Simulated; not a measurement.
# Ge: results and run times by method

The system is a periodic cell of composition Ge. A run at the r²SCAN level (2 atoms, 24×24×24 k mesh) finished in 19 s, on 8 threads of an Intel Xeon Platinum 8488C (Sapphire Rapids).

Cell: 2 atoms, edges of 4.001 Å, angles of 60°, 22.64 Å³ per atom. Single points with forces and stress, computed with an electronic-structure code. Settings: no spin polarisation.

| Method | Basis | k mesh | Gap (eV) | Pressure (GPa) | Largest force (eV/Å) | Wall time | Hardware |
| --- | --- | --- | --- | --- | --- | --- | --- |
| LDA | PAW, 420 eV | 32×32×32 | none | −1.3 | 0.218 | 15 s | 8 threads, Intel Xeon 6975P-C (Granite Rapids) |
| PBEsol | PAW, 420 eV | 24×24×24 | 0.03 | 0.7 | 0.226 | 15 s | 8 threads, Intel Xeon Platinum 8259CL (Cascade Lake) |
| r²SCAN | PAW, 500 eV | 24×24×24 | 0.33 | 0.7 | 0.238 | 19 s | 8 threads, Intel Xeon Platinum 8488C (Sapphire Rapids) |

No ratio to LDA is drawn for r²SCAN, since the runs differ in hardware and settings.

The r²SCAN run was launched with `dft run input.yaml --threads 8 --pin off --max-ram 16384MiB --backend cpu --events-out ev --progress --plain --runs-dir out`.

Each time is the wall time of a single run on a host shared with other jobs, which makes it rough. The program was a development build of December 2026, and later builds may differ in speed. Gaps are read on the k mesh, which can miss the band edges. Results belong to these settings; their convergence is not shown here.
